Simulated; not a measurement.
# C3H5BO: results and run times by method

C3H5BO (SMILES OCC1=CB1) has 10 atoms, and is taken here as neutral and with spin multiplicity 1. A run at the CCSD(T)/def2-TZVPP level (225 basis functions) took 91 s, on 2 threads of an Intel Xeon Platinum 8375C (Ice Lake). Every run below took under five minutes.

Neighbour distances include: C–O 1.41 Å, C–C 1.35 to 1.47 Å, B–C 1.46 to 1.47 Å, O–H 0.96 Å. Single points, computed with an electronic-structure code. Each one ran with 2 threads of an Intel Xeon Platinum 8375C (Ice Lake).

| Method | Basis | Energy (hartree) | Correlation energy (hartree) | HOMO–LUMO gap (eV) | Dipole (D) | Wall time | Notes |
| --- | --- | --- | --- | --- | --- | --- | --- |
| BLYP-D4 | def2-TZVPP (225 functions) | −217.34942 | – | 4.99 | – | 2.4 s |  |
| revPBE-D4 | def2-TZVPP (225 functions) | −217.37244 | – | 4.97 | – | 2.3 s |  |
| B97M-V | def2-TZVPP (225 functions) | −217.41076 | – | 5.80 | – | 8.5 s |  |
| r²SCAN-D4 | def2-TZVPP (225 functions) | −217.28964 | – | 5.56 | 1.42 | 4.7 s | also forces |
| HSE06-D4 | def2-TZVPP (225 functions) | −217.14926 | – | 6.80 | – | 3.2 s |  |
| PBE0-D4 | def2-TZVPP (225 functions) | −217.16184 | – | 7.59 | – | 3.1 s |  |
| r²SCAN0-D4 | def2-TZVPP (225 functions) | −217.26671 | – | 7.95 | – | 4.2 s |  |
| PBE-QIDH | def2-TZVPP (225 functions) | −217.12014 | – | – | – | 6.5 s | 5 frozen orbitals |
| MP2 | def2-QZVPP (435 functions) | −216.95400 | −0.86108 | – | – | 24 s | 5 frozen orbitals |
| RPA@PBE | def2-TZVPP (225 functions) | −217.33825 | −1.30026 | – | – | 7.0 s | 5 frozen orbitals |
| CCSD(T) | def2-TZVPP (225 functions) | −216.95405 | −0.87090 | – | – | 91 s | 5 frozen orbitals |

With matching settings and hardware, PBE-QIDH/def2-TZVPP took about 2.7 times as long as BLYP-D4/def2-TZVPP, RPA@PBE/def2-TZVPP about 2.9 times and CCSD(T)/def2-TZVPP about 38 times. No ratio to BLYP-D4/def2-TZVPP is drawn for r²SCAN-D4/def2-TZVPP or MP2/def2-QZVPP, since the runs differ in settings.

The CCSD(T)/def2-TZVPP run was launched with `dft run in.yaml --threads 2 --pin off --events-out ev --progress --plain --max-ram 4352MiB`.

Times are wall-clock times, each measured once on a shared host, where other jobs can slow it. The times of the program are those of a development build of December 2026. Unless noted, its times include a search for a lower state from other starts. Results belong to these settings; their convergence is not shown here.
